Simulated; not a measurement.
# C7H10: results and run times by method

C7H10 (SMILES C#CC1CCC1C) has 17 atoms, and is taken here as neutral and with spin multiplicity 1. A run at the CCSD(T)/def2-SVP level (148 basis functions) finished in 93 s, on 2 threads of an Intel Xeon at 2.5 GHz (Skylake/Cascade Lake). Every run below took under five minutes.

Neighbour distances: C–C 1.22 to 1.57 Å, C–H 1.08 to 1.11 Å. Single points, computed with an electronic-structure code. Each run used 2 threads of an Intel Xeon at 2.5 GHz (Skylake/Cascade Lake).
- MP2 (def2-TZVPP, 357 functions; 7 frozen orbitals): 44 s; energy −272.05853 hartree, correlation energy −1.15756 hartree
- CCSD(T) (def2-SVP, 148 functions; 7 frozen orbitals): 93 s; energy −271.66964 hartree, correlation energy −1.06134 hartree

No ratio is drawn from the two times, since the runs differ in settings.

Another geometry was used too. Neighbour distances: C–C 1.20 to 1.55 Å, C–H 1.05 to 1.09 Å. Single point, computed with an electronic-structure code. Settings: def2-SVP (148 functions); no search from other starts. r²SCAN-D4 took 5.4 s on 2 threads of an Intel Xeon at 2.5 GHz (Skylake/Cascade Lake). Result: energy −272.29510 hartree, HOMO–LUMO gap 6.97 eV.

The CCSD(T)/def2-SVP run was launched with `dft run input.yaml --threads 2 --pin off --max-ram 5220MiB --events-out events.jsonl --progress --plain --runs-dir runs`.

Each time is the wall time of a single run on a shared host, where other jobs can slow it. The times of the program are those of a development build of December 2026. Unless noted, its times include a search for a lower state from other starts. Results belong to these settings; their convergence is not shown here.
